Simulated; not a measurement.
# The cost of calculations on Ga47SnN47

The system is a supercell of composition Ga47SnN47 with a charge of −1 per cell. A run at the r²SCAN level (95 atoms, 1×1×1 shifted k mesh) finished in 14 s, on one NVIDIA H100 GPU and 4 threads of an AMD EPYC 7R13 (Zen 3). Every run below took under a minute.

Cell: 95 atoms, edges of 9.548, 11.025 and 10.371 Å, angles of 90°, 11.49 Å³ per atom. Single point with forces, populations and analysis of states, run with an electronic-structure code. Settings: plane waves to 500 eV with PAW; a 1×1×1 shifted k mesh; spin-polarised; symmetry off. r²SCAN took 14 s on one NVIDIA H100 GPU and 4 threads of an AMD EPYC 7R13 (Zen 3). Result: gap 0.11 eV, largest force 0.075 eV/Å, net moment 0.99 μB.

Starting cell: 95 atoms, edges of 9.548, 11.025 and 10.371 Å, angles of 90°, 11.49 Å³ per atom. Its atoms' positions may differ from those above. Relaxation of the atoms, computed with an electronic-structure code. Further output: populations. Settings: plane waves to 420 eV with PAW; a 1×1×1 shifted k mesh; spin-polarised; symmetry off. PBEsol took 18 s on one NVIDIA H100 GPU and 4 threads of an AMD EPYC 7R13 (Zen 3). Result: gap 0.39 eV, net moment 1.00 μB.

The r²SCAN run was launched with `dft run in.yaml --threads 4 --pin off --max-ram 42750MiB --runs-dir r --events-out ev --progress --plain --backend cuda --devices 0, --max-vram 37GiB`.

Times are wall-clock times, each measured once on a shared host, where other jobs can slow it. Other jobs may have used the GPU too. The program was a development build of December 2026, and later builds may differ in speed. With spin, its times can include a search for a lower state. Gaps lie between the cell's highest filled and lowest empty level on the k mesh. The results hold for the settings shown, and need not be converged.
